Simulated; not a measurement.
# Ga15Si2P15: results and run times by method

The system is an interface cell of composition Ga15Si2P15. A run at the HSE06 level (32 atoms, 4×3×1 k mesh) finished in 20 s, on one NVIDIA GB200 GPU and 8 threads of an Arm Neoverse V2. Every run below took under a minute.

Cell: 32 atoms, edges of 3.842, 5.433 and 30.770 Å, angles of 90°. Single points with forces, populations and analysis of states, computed with an electronic-structure code. Settings: a 4×3×1 k mesh; no spin polarisation. Each one ran with one NVIDIA GB200 GPU and 8 threads of an Arm Neoverse V2.

| Method | Basis | Gap (eV) | Largest force (eV/Å) | Wall time |
| --- | --- | --- | --- | --- |
| r²SCAN | PAW, 500 eV | 1.58 | 0.044 | 2.8 s |
| HSE06 | PAW, 420 eV | 1.97 | 0.115 | 20 s |

No cost ratio is given, since the runs differ in settings.

The HSE06 run was launched with `dft run in.yaml --threads 8 --pin off --max-ram 118750MiB --runs-dir r --events-out ev --progress --plain --backend cuda --devices 0, --max-vram 170GiB`.

Each time is the wall time of a single run on a shared host, where other jobs can slow it. Other jobs may have used the GPU too. The program was a development build of December 2026, and later builds may differ in speed. Gaps lie between the cell's highest filled and lowest empty level on the k mesh. The results hold for the settings shown, and need not be converged.
